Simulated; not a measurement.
# What PBE and MP2 cost for Ni2S

Ni2S has 3 atoms, and is taken here as neutral and with spin multiplicity 1. A run at the MP2/def2-TZVP level (127 basis functions) needed 14 s, on 4 threads of an Arm Neoverse V1, building on an earlier run. Every run below took under a minute.

Neighbour distances: Ni–Ni 2.25 Å, Ni–S 2.07 Å. Single points, run with an electronic-structure code. Settings: def2-TZVP (127 functions); no search from other starts; started from an earlier run. Each one ran with 4 threads of an Arm Neoverse V1.

| Method | Energy (hartree) | Correlation energy (hartree) | HOMO–LUMO gap (eV) | Dipole (D) | Wall time | Notes |
| --- | --- | --- | --- | --- | --- | --- |
| PBE-D4 | −3414.27288 | – | – | 2.99 | 5.5 s | also forces |
| B97M-V | −3414.11890 | – | 0.05 | – | 7.5 s |  |
| r²SCAN-D4 | −3414.82241 | – | – | – | 8.0 s |  |
| HF | −3411.02095 | – | 7.48 | – | 1.9 s |  |
| LC-ωPBE | −3414.31281 | – | 6.79 | – | 4.4 s |  |
| r²SCAN0-D4 | −3414.65287 | – | 2.43 | – | 4.8 s |  |
| ωB97M-V | −3414.64042 | – | 6.46 | – | 20 s |  |
| MP2 | −3412.46719 | −1.44625 | – | – | 14 s | 15 frozen orbitals |

No ratio to PBE-D4 is drawn for the higher levels, since the runs differ in settings.

The MP2 run was launched with `dft run in.yaml --threads 4 --pin off --events-out ev --progress --plain --max-ram 3916MiB`.

Each time is the wall time of a single run on a host shared with other jobs, which makes it rough. The program was a development build of December 2026, and later builds may differ in speed. Results belong to these settings; their convergence is not shown here.
